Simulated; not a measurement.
# Timings for SiH4Cl2F2: PBE, CCSD(T) and more

SiH4Cl2F2 has 9 atoms, and is taken here as neutral and with spin multiplicity 1. A run at the CCSD(T)/def2-TZVPP level (244 basis functions) finished in 2.2 min, on 8 threads of an Intel Xeon at 2.5 GHz. Every run below took under five minutes.

Neighbour distances include: Si–Cl 2.12 to 2.31 Å, Si–F 1.80 Å, Cl–H 1.44 Å, Si–H 1.47 Å. No bond of normal length joins SiH3Cl2F and HF, which come within 1.29 Å. The geometry comes from a search for a transition state. Single points, run with an electronic-structure code. Hardware for each run: 8 threads of an Intel Xeon at 2.5 GHz.

| Method | Basis | Energy (hartree) | Correlation energy (hartree) | HOMO–LUMO gap (eV) | Wall time | Notes |
| --- | --- | --- | --- | --- | --- | --- |
| LDA | def2-TZVPP (244 functions) | −1406.77826 | – | – | 7.6 s |  |
| PBE-D4 | def2-TZVPP (244 functions) | −1411.48322 | – | – | 6.5 s |  |
| B97M-V | def2-TZVPP (244 functions) | −1411.79783 | – | – | 13 s |  |
| r²SCAN-D4 | def2-TZVPP (244 functions) | −1412.02696 | – | – | 8.5 s |  |
| HF | STO-3G (41 functions) | −1393.13207 | – | – | 0.56 s |  |
| B3LYP-D4 | def2-TZVPP (244 functions) | −1412.25621 | – | – | 9.1 s |  |
| PBE0-D4 | def2-TZVPP (244 functions) | −1411.58049 | – | 7.39 | 8.0 s |  |
| ωB97M-V | def2-TZVPP (244 functions) | −1412.06540 | – | – | 16 s |  |
| B2PLYP | def2-TZVPP (244 functions) | −1411.70093 | – | – | 13 s | 17 frozen orbitals |
| MP2 | def2-QZVPP (444 functions) | −1410.53181 | −1.17831 | – | 28 s | 17 frozen orbitals |
| RPA@PBE | def2-TZVPP (244 functions) | −1410.94419 | −1.70870 | – | 11 s | 17 frozen orbitals |
| CCSD(T) | def2-TZVPP (244 functions) | −1410.46841 | −1.15876 | – | 2.2 min | 17 frozen orbitals |

No ratio to PBE-D4/def2-TZVPP is drawn for the higher levels, because of different settings or possibly different loads on the hosts.

The CCSD(T)/def2-TZVPP run was launched with `dft run in.yaml --threads 8 --pin off --events-out ev --progress --plain --max-ram 19148MiB`.

Each time is the wall time of a single run on a shared host, where other jobs can slow it. The times of the program are those of a development build of December 2026. Unless noted, its times include a search for a lower state from other starts. The results hold for the settings shown, and need not be converged.
